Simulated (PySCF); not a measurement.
# PH3F: results and run times by method

PH3F has 5 atoms, and is taken here as neutral and with spin multiplicity 2. A run at the CCSD(T)/def2-TZVP level (86 basis functions) needed 73 s in PySCF, on 1 thread of an Intel Xeon at 2.3 GHz. Every run below took under five minutes.

Neighbour distances: P–H 1.42 Å, F–H 0.93 Å. No bond of normal length joins PH2 and HF, which come within 2.35 Å. The geometry comes from a search for a transition state. Single points, run with PySCF 2.14.0. Settings: unrestricted; density fitting. Each run used 1 thread of an Intel Xeon at 2.3 GHz.

| Method | Basis | Energy (hartree) | Correlation energy (hartree) | Dipole (D) | Wall time | Notes |
| --- | --- | --- | --- | --- | --- | --- |
| PBE-D4 | def2-TZVPP (115 functions) | −442.75023 | – | 3.35 | 13 s |  |
| SVWN5 | def2-TZVPP (115 functions) | −441.07599 | – | 3.50 | 7.9 s |  |
| r²SCAN-D4 | def2-TZVPP (115 functions) | −442.93890 | – | 3.41 | 16 s |  |
| B3LYP-D4 | def2-TZVPP (115 functions) | −443.03776 | – | 3.34 | 7.8 s |  |
| PBE0-D4 | def2-TZVPP (115 functions) | −442.78235 | – | 3.41 | 1.9 min |  |
| ωB97M-V | def2-TZVPP (115 functions) | −442.94687 | – | 3.26 | 34 s |  |
| PBE-QIDH | def2-TZVPP (115 functions) | −442.68366 | – | – | 68 s | 6 frozen orbitals |
| MP2 | def2-TZVPP (115 functions) | −442.36038 | −0.41056 | – | 18 s | 6 frozen orbitals |
| CCSD(T) | def2-TZVP (86 functions) | −442.38786 | −0.44057 | – | 73 s | 6 frozen orbitals |

At the same numerical settings on the same kind of machine, r²SCAN-D4/def2-TZVPP took about 1.3 times as long as PBE-D4/def2-TZVPP, ωB97M-V/def2-TZVPP about 2.7 times and PBE-QIDH/def2-TZVPP about 5.3 times. No ratio to PBE-D4/def2-TZVPP is drawn for MP2/def2-TZVPP or CCSD(T)/def2-TZVP, because of different settings or possibly different loads on the hosts. A busy host probably lengthened the run of MP2/def2-TZVPP.

The CCSD(T)/def2-TZVP run was launched with `python input.py`.

Times are wall-clock times, each measured once on a host shared with other jobs, which makes it rough. The results hold for the settings shown, and need not be converged.
